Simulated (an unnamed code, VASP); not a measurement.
# What r²SCAN cost for YAgH4

The system is a crystal of composition YAgH4. A relaxation of cell and atoms at the r²SCAN+rVV10 level (6 atoms, 8×8×8 k mesh) needed 90 s in the unnamed code, on 2 threads of an AMD EPYC 7R13 (Zen 3).

Starting cell: 6 atoms, space group I-4, edges of 4.504 Å, angles of 98°, 98° and 136.1°, 9.80 Å³ per atom. Relaxation of cell and atoms, run with the unnamed code. Settings: plane waves to 500 eV with PAW; an 8×8×8 k mesh; no spin polarisation. r²SCAN+rVV10 took 90 s on 2 threads of an AMD EPYC 7R13 (Zen 3). Result: relaxed volume 10.13 Å³/atom, no gap.

Another cell: 6 atoms, space group I-4, edges of 4.503 Å, angles of 98°, 98° and 136.1°, 9.79 Å³ per atom. Single point with forces, stress and fields on a grid, computed with VASP 6.6.1. Settings: plane waves to 500 eV with PAW (Ag, H, Y_sv); a 6×6×6 k mesh; no spin polarisation; PBEsol. Result: no gap, pressure −0.2 GPa.

The r²SCAN+rVV10 run was launched with `dft run input.yaml --threads 2 --pin off --max-ram 20275MiB --backend cpu --events-out ev --progress --plain --runs-dir out`.

Times are wall-clock times, each measured once on a host shared with other jobs, which makes it rough. The times of the unnamed code are those of a development build of December 2026. The results hold for the settings shown, and need not be converged.
